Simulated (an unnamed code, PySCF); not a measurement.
# Timings for C2H9OPSi2: CCSD(T) and more

C2H9OPSi2 (SMILES O[SiH]1CC[SiH2]P1) has 15 atoms, and is taken here as neutral and with spin multiplicity 1. A run at the CCSD(T)/def2-SVP level (141 basis functions) needed 17 s in the unnamed code, on 4 threads of an Arm Neoverse V1.

Neighbour distances include: Si–P 2.24 to 2.25 Å, Si–O 1.63 Å, Si–C 1.91 to 1.92 Å, C–C 1.53 Å. NMR calculations, computed with PySCF 2.14.0 (with in-house routines). Settings: pcSseg-1 (168 functions); density fitting. Each run used 1 thread of an Arm Neoverse V2.
- BLYP (continuum solvent, water): mean C shielding 161.2 ppm, mean H shielding 29.28 ppm, HOMO–LUMO gap 5.32 eV
- HSE06 (also field gradients): mean C shielding 171.6 ppm, mean H shielding 29.39 ppm, HOMO–LUMO gap 6.35 eV
- PBE0 (also field gradients and fields on a grid): mean C shielding 172.5 ppm, mean H shielding 29.39 ppm, HOMO–LUMO gap 7.11 eV

No ratio to BLYP is drawn for HSE06 or PBE0, since the runs differ in settings.

Another geometry was used too. Neighbour distances include: Si–P 2.29 to 2.30 Å, Si–O 1.69 Å, Si–C 1.89 to 1.91 Å, C–C 1.54 Å. Single points, computed with the unnamed code. Each one ran with 4 threads of an Arm Neoverse V1.
- MP2 (def2-TZVPP, 345 functions; 18 frozen orbitals): 9.0 s; energy −1075.59825 hartree, correlation energy −0.98529 hartree
- CCSD(T) (def2-SVP, 141 functions; 18 frozen orbitals): 17 s; energy −1074.98590 hartree, correlation energy −0.88322 hartree

No ratio is drawn from the two times, since the runs differ in settings.

Another geometry was used too. Neighbour distances include: Si–P 2.24 to 2.25 Å, Si–O 1.63 Å, Si–C 1.92 Å, C–C 1.53 Å. Single point, computed with the unnamed code. Settings: def2-SVP (141 functions); no search from other starts. r²SCAN-D4 took 2.6 s on 4 threads of an Arm Neoverse V1. Result: energy −1076.68974 hartree.

The CCSD(T)/def2-SVP run was launched with `dft run input.yaml --threads 4 --pin off --max-ram 7830MiB --events-out events.jsonl --progress --plain --runs-dir runs`.

Times are wall-clock times, each measured once on a host shared with other jobs, which makes it rough. The unnamed code was a development build of December 2026, and later builds may differ in speed. Unless noted, its times include a search for a lower state from other starts. The results hold for the settings shown, and need not be converged.
